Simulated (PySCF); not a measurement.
# How long does PBE0 take for C5H15Ge2N?

C5H15Ge2N (SMILES C=[N][GeH2][GeH2][CH2]C(C)C) has 23 atoms, and is taken here as neutral and with spin multiplicity 1. A run at the PBE0/def2-SVP level (223 basis functions) needed 29 s in PySCF, on 1 thread of an Intel Xeon Platinum 8375C (Ice Lake).

Neighbour distances include: Ge–Ge 2.42 Å, Ge–N 1.84 Å, Ge–C 1.98 Å, C–N 1.25 Å. NMR calculation, run with PySCF 2.14.0 (with in-house routines). Settings: 6-31G* (178 functions); density fitting. mPW1PW91 took 51 s on 1 thread of an Intel Xeon Platinum 8375C (Ice Lake). Result: mean C shielding 143.1 ppm, mean H shielding 29.32 ppm, HOMO–LUMO gap 6.40 eV.

The geometry is the same as above. Single point, computed with PySCF 2.14.0 (with in-house routines). Settings: def2-SVP (223 functions); density fitting. PBE0 took 29 s on 1 thread of an Intel Xeon Platinum 8375C (Ice Lake). Result: energy −4406.75983 hartree, HOMO–LUMO gap 6.23 eV, dipole 1.81 D.

Times are wall-clock times, each measured once on a host shared with other jobs, which makes it rough. Results belong to these settings; their convergence is not shown here.
